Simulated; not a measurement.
# Timings for NHTeO: r²SCAN and PBE0

NHTeO (SMILES O=N[TeH]) has 4 atoms, and is taken here as neutral and with spin multiplicity 3, which need not be its ground state. A run at the PBE0/def2-TZVPD level (145 basis functions) needed 20 s, on 1 thread of an Intel Xeon at 2.5 GHz (Skylake/Cascade Lake). Every run below took under a minute.

Neighbour distances: N–Te 2.30 Å, N–O 1.15 Å, Te–H 1.66 Å. Single point, computed with an electronic-structure code. Settings: def2-TZVPD (145 functions); unrestricted; core potential. PBE0 took 20 s on 1 thread of an Intel Xeon at 2.5 GHz (Skylake/Cascade Lake). Result: energy −398.40752 hartree.

Another geometry was used too. Neighbour distances: N–Te 2.04 Å, N–O 1.20 Å, Te–H 1.64 Å. Single point, computed with an electronic-structure code. Settings: def2-SVP (59 functions); unrestricted; no search from other starts; core potential. r²SCAN-D4 took 3.3 s on 1 thread of an Intel Xeon at 2.5 GHz (Skylake/Cascade Lake). Result: energy −398.40556 hartree.

The PBE0/def2-TZVPD run was launched with `dft run input.yaml --threads 1 --pin off --max-ram 2610MiB --events-out events.jsonl --progress --plain --runs-dir runs`.

Each time is the wall time of a single run on a host shared with other jobs, which makes it rough. The program was a development build of December 2026, and later builds may differ in speed. Unless noted, its times include a search for a lower state from other starts. The results hold for the settings shown, and need not be converged.
